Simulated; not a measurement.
# The cost of calculations on Ga15HO24

The system is a supercell of composition Ga15HO24 with a charge of −1 per cell. A run at the HSE06 level (40 atoms, 1×1×1 shifted k mesh) took 3.6 min, on 8 threads of an Arm Neoverse V2, building on an earlier run. Every run below took under five minutes.

Cell: 40 atoms, edges of 5.399, 10.798 and 10.798 Å, angles of 55.9°, 10.06 Å³ per atom. Single points with forces, run with an electronic-structure code. Settings: a 1×1×1 shifted k mesh; spin-polarised; total moment held. Hardware for each run: 8 threads of an Arm Neoverse V2.

| Method | Basis | Gap (eV) | Largest force (eV/Å) | Net moment (μB) | Wall time | Notes |
| --- | --- | --- | --- | --- | --- | --- |
| PBE | PAW (an earlier set), 550 eV | 0.19 | 0.034 | 1.00 | 12 s |  |
| r²SCAN | PAW (an earlier set), 500 eV | 0.24 | 0.421 | 1.00 | 16 s |  |
| HSE06 | PAW (an earlier set), 420 eV | 0.91 | 0.963 | 1.00 | 3.6 min | started from an earlier run; also populations, field gradients and analysis of states |

No ratio to PBE is drawn for r²SCAN or HSE06, since the runs differ in settings. At one k point in this cell, the results of HSE06 may be off.

The HSE06 run was launched with `dft run input.yaml --threads 8 --pin off --max-ram 18841MiB --backend cpu --events-out ev --progress --plain --runs-dir out`.

Times are wall-clock times, each measured once on a host shared with other jobs, which makes it rough. The times of the program are those of a development build of December 2026. With spin, its times can include a search for a lower state. Gaps lie between the cell's highest filled and lowest empty level on the k mesh. The 1×1×1 mesh is coarse, and a denser one would cost more. Results belong to these settings; their convergence is not shown here.
